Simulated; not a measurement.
What PBE and PBE0 cost for Pb5H6O8

Pb5H6O8 has 19 atoms, and is taken here with a charge of +1 and with spin multiplicity 2. A run at the PBE0-D4/def2-TZVP level (534 basis functions) took 9.0 s, on one NVIDIA H100 GPU and 2 threads of an AMD EPYC 7R13 (Zen 3). Every run below took under ten seconds.

Neighbour distances: Pb–Pb 3.35 to 3.43 Å, Pb–O 2.17 to 2.51 Å, O–H 0.98 to 1.06 Å. Single points, run with an electronic-structure code. Settings: def2-TZVP (534 functions); unrestricted; no search from other starts; density fitting; core potential. Each run used one NVIDIA H100 GPU and 2 threads of an AMD EPYC 7R13 (Zen 3).

Method        Energy (hartree)  Wall time  Notes
PBE-D4        −1569.77388       6.0 s      started from an earlier run
CAM-B3LYP-D4  −1569.83299       9.0 s      started from an earlier run
PBE0-D4       −1569.53274       9.0 s

No ratio to PBE-D4 is drawn for CAM-B3LYP-D4 or PBE0-D4, because of different settings or a start from an earlier run.

The PBE0-D4 run was launched with:
    dft run in.yaml --threads 2 --pin off --events-out ev --progress --plain --max-ram 32768MiB --backend cuda --devices 0, --max-vram 18GiB

Times are wall-clock times, each measured once on a host shared with other jobs, which makes it rough. Other jobs may have used the GPU too. The program was a development build of December 2026, and later builds may differ in speed. The results hold for the settings shown, and need not be converged.
